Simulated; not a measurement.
# How long does PBE0 take for BGeH2ClF?

BGeH2ClF has 6 atoms, and is taken here with a charge of +1 and with spin multiplicity 3, which need not be its ground state. A run at the PBE0/def2-TZVPD level (195 basis functions) finished in 11 s, on 2 threads of an Intel Xeon Platinum 8259CL (Cascade Lake). Every run below took under a minute.

Neighbour distances include: Ge–Cl 2.66 Å, B–Cl 1.78 Å, B–F 1.34 Å, Ge–H 1.59 Å. Single point, run with an electronic-structure code. Settings: def2-TZVPD (195 functions); unrestricted. PBE0 took 11 s on 2 threads of an Intel Xeon Platinum 8259CL (Cascade Lake). Result: energy −2662.29394 hartree.

Another geometry was used too. Neighbour distances include: Ge–Cl 2.46 Å, B–Cl 1.71 Å, B–F 1.33 Å, Ge–H 1.62 Å. Single point, run with an electronic-structure code. Settings: def2-SVP (88 functions); unrestricted; no search from other starts. r²SCAN-D4 took 3.3 s on 2 threads of an Intel Xeon Platinum 8259CL (Cascade Lake). Result: energy −2662.17596 hartree.

The PBE0/def2-TZVPD run was launched with `dft run input.yaml --threads 2 --pin off --max-ram 4350MiB --events-out events.jsonl --progress --plain --runs-dir runs`.

Times are wall-clock times, each measured once on a host shared with other jobs, which makes it rough. The program was a development build of December 2026, and later builds may differ in speed. Unless noted, its times include a search for a lower state from other starts. Results belong to these settings; their convergence is not shown here.
